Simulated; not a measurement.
CH6S3Si: results and run times by method

CH6S3Si (SMILES [SiH3]CSSS) has 11 atoms, and is taken here as neutral and with spin multiplicity 1. A run at the CCSD(T)/def2-TZVPP level (283 basis functions) took 4.4 min, on 4 threads of an Arm Neoverse V1. Every run below took under five minutes.

Neighbour distances include: S–S 2.03 to 2.06 Å, C–S 1.81 Å, Si–C 1.88 Å, S–H 1.35 Å. Single points, run with an electronic-structure code. Each one ran with 4 threads of an Arm Neoverse V1.

Method     Basis                       Energy (hartree)  Correlation energy (hartree)  HOMO–LUMO gap (eV)  Dipole (D)  Wall time  Notes
PBE-D4     def2-TZVPP (283 functions)  −1525.15024       –                             3.73                2.02        3.8 s      also forces
r²SCAN-D4  def2-TZVPP (283 functions)  −1525.72645       –                             4.13                2.15        7.5 s      also forces
B3LYP-D4   def2-TZVPP (283 functions)  −1525.95208       –                             5.35                2.05        8.5 s      also forces
PBE0-D4    def2-TZVPP (283 functions)  −1525.27832       –                             5.80                –           5.5 s
ωB97X-V    def2-TZVPP (283 functions)  −1525.61533       –                             10.24               –           13 s
B2PLYP     def2-TZVPP (283 functions)  −1525.30986       –                             –                   –           9.5 s      21 frozen orbitals
MP2        def2-QZVPP (517 functions)  −1523.89464       −0.90122                      –                   –           42 s       21 frozen orbitals
CCSD(T)    def2-TZVPP (283 functions)  −1523.89519       −0.94706                      –                   –           4.4 min    21 frozen orbitals

With matching settings and hardware, r²SCAN-D4/def2-TZVPP took about 2.0 times as long as PBE-D4/def2-TZVPP, and B3LYP-D4/def2-TZVPP about 2.2 times. No ratio to PBE-D4/def2-TZVPP is drawn for the other higher levels, since the runs differ in settings.

The CCSD(T)/def2-TZVPP run was launched with:
    dft run in.yaml --threads 4 --pin off --events-out ev --progress --plain --max-ram 10444MiB

Each time is the wall time of a single run on a shared host, where other jobs can slow it. The program was a development build of December 2026, and later builds may differ in speed. Unless noted, its times include a search for a lower state from other starts. The results hold for the settings shown, and need not be converged.
